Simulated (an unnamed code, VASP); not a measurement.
# What PBE and HSE06 cost for NaAl15N16

The system is a supercell of composition NaAl15N16. A run at the HSE06 level (32 atoms, 1×1×1 shifted k mesh) finished in 20 s in the unnamed code, on 8 threads of an Arm Neoverse V2, building on an earlier run.

Cell: 32 atoms, edges of 6.260, 6.260 and 10.035 Å, angles of 90°, 90° and 120°, 10.64 Å³ per atom. Single points with forces, run with the unnamed code. Settings: a 1×1×1 shifted k mesh; no spin polarisation. Hardware for each run: 8 threads of an Arm Neoverse V2.

| Method | Basis | Gap (eV) | Largest force (eV/Å) | Wall time | Notes |
| --- | --- | --- | --- | --- | --- |
| PBE | PAW (an earlier set), 550 eV | 0.14 | 0.019 | 2.2 s |  |
| r²SCAN | PAW (an earlier set), 500 eV | 0.17 | 0.121 | 4.6 s |  |
| HSE06 | PAW (an earlier set), 420 eV | 0.68 | 0.475 | 20 s | started from an earlier run; also populations and analysis of states |

No ratio to PBE is drawn for r²SCAN or HSE06, since the runs differ in settings. At one k point in this cell, the results of HSE06 may be off.

The cell is the same as above. Single points with forces and stress, run with VASP 6.6.1. Settings: no spin polarisation.

| Method | Basis | k mesh | Gap (eV) | Pressure (GPa) | Largest force (eV/Å) | Hardware | Notes |
| --- | --- | --- | --- | --- | --- | --- | --- |
| PBE | PAW (Al, N, Na_pv), 520 eV | 1×1×1 | – | 5.6 | 1.526 | 1 MPI rank, Intel Xeon Platinum 8481C (Sapphire Rapids) | also fields on a grid |
| r²SCAN | PAW (Al, N, Na_pv), 580 eV | 1×1×1 shifted | – | −0.3 | 0.125 | 1 MPI rank, AMD EPYC (Zen 5) | symmetry off |
| HSE06 | PAW (Al, N, Na_pv), 520 eV | 1×1×1 shifted | 0.74 | −1.1 | 0.530 | 1 MPI rank, AMD EPYC (Zen 5) | PRECFOCK = Fast; symmetry off; also fields on a grid |

The HSE06 (unnamed code) run was launched with `dft run input.yaml --threads 8 --pin off --max-ram 19783MiB --backend cpu --events-out ev --progress --plain --runs-dir out`.

Times are wall-clock times, each measured once on a shared host, where other jobs can slow it. The times of the unnamed code are those of a development build of December 2026. Gaps lie between the cell's highest filled and lowest empty level on the k mesh. The 1×1×1 mesh is coarse, and a denser one would cost more. The results hold for the settings shown, and need not be converged.
